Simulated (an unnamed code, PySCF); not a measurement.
# What PBE and CCSD(T) cost for ZrHOF3

ZrHOF3 has 6 atoms, and is taken here as neutral and with spin multiplicity 1. A run at the CCSD(T)/def2-TZVPP level (194 basis functions) needed 10 s in the unnamed code, on one NVIDIA H100 GPU and 2 threads of an AMD EPYC 7R13 (Zen 3), building on an earlier run.

Neighbour distances: Zr–F 1.90 Å, Zr–O 1.90 Å, O–H 0.96 Å. Single points, run with the unnamed code. Settings: no search from other starts; core potential; started from an earlier run.

| Method | Basis | Energy (hartree) | Correlation energy (hartree) | HOMO–LUMO gap (eV) | Wall time | Hardware | Notes |
| --- | --- | --- | --- | --- | --- | --- | --- |
| LDA | def2-TZVP (170 functions) | −420.37125 | – | 6.92 | 1.1 s | 2 threads, AMD EPYC 7R13 (Zen 3) |  |
| PBE-D4 | def2-TZVP (170 functions) | −422.57272 | – | 6.94 | 1.7 s | 2 threads, AMD EPYC 7R13 (Zen 3) |  |
| r²SCAN-D4 | def2-TZVP (170 functions) | −422.78265 | – | 7.54 | 2.9 s | 2 threads, AMD EPYC 7R13 (Zen 3) |  |
| B3LYP-D4 | def2-TZVP (170 functions) | −422.93607 | – | 9.06 | 2.3 s | 2 threads, AMD EPYC 7R13 (Zen 3) |  |
| LC-ωPBE | def2-TZVP (170 functions) | −422.72333 | – | 14.29 | 1.9 s | 2 threads, AMD EPYC 7R13 (Zen 3) |  |
| ωB97M-V | def2-TZVP (170 functions) | −422.73570 | – | 13.17 | 7.0 s | 2 threads, AMD EPYC 7R13 (Zen 3) |  |
| B2PLYP | def2-TZVP (170 functions) | −422.61599 | – | – | 4.0 s | 2 threads, AMD EPYC 7R13 (Zen 3) | 4 frozen orbitals |
| MP2 | def2-TZVP (170 functions) | −422.09477 | −1.30443 | – | 2.1 s | 2 threads, AMD EPYC 7R13 (Zen 3) | 4 frozen orbitals |
| RPA@PBE | def2-TZVP (170 functions) | −422.61623 | −1.91745 | – | 3.8 s | 2 threads, AMD EPYC 7R13 (Zen 3) | 4 frozen orbitals |
| CCSD(T) | def2-TZVPP (194 functions) | −422.18040 | −1.37934 | – | 10 s | 1 × NVIDIA H100 + 2 threads, AMD EPYC 7R13 (Zen 3) | 4 frozen orbitals |

No ratio to PBE-D4/def2-TZVP is drawn for the higher levels, because of different hardware or settings or a start from an earlier run.

Another geometry was used too. Neighbour distances: Zr–F 1.90 Å, Zr–O 1.90 Å, O–H 0.95 Å. Single points, computed with PySCF 2.14.0. Settings: density fitting; core potential. Hardware for each run: 2 threads of an Arm Neoverse V2.

| Method | Basis | Energy (hartree) | Correlation energy (hartree) | HOMO–LUMO gap (eV) | Dipole (D) | Notes |
| --- | --- | --- | --- | --- | --- | --- |
| PBE-D4 | def2-TZVPP (194 functions) | −422.58022 | – | 6.98 | 2.58 |  |
| r²SCAN-D4 | def2-TZVPP (194 functions) | −422.79082 | – | 7.58 | 2.61 |  |
| B3LYP-D4 | def2-TZVPP (194 functions) | −422.94424 | – | 9.09 | 2.66 |  |
| PBE-QIDH | def2-TZVPP (194 functions) | −422.43652 | – | – | – | 4 frozen orbitals |
| MP2 | def2-TZVPP (194 functions) | −422.14234 | −1.34110 | – | – | 4 frozen orbitals |
| CCSD(T) | def2-SVP (92 functions) | −421.33258 | −1.02018 | – | – | 4 frozen orbitals |

The CCSD(T)/def2-TZVPP run was launched with `dft run in.yaml --threads 2 --pin off --events-out ev --progress --plain --max-ram 32768MiB --backend cuda --devices 0, --max-vram 18GiB`.

Times are wall-clock times, each measured once on a host shared with other jobs, which makes it rough. Other jobs may have used the GPU too. The times of the unnamed code are those of a development build of December 2026. The results hold for the settings shown, and need not be converged.
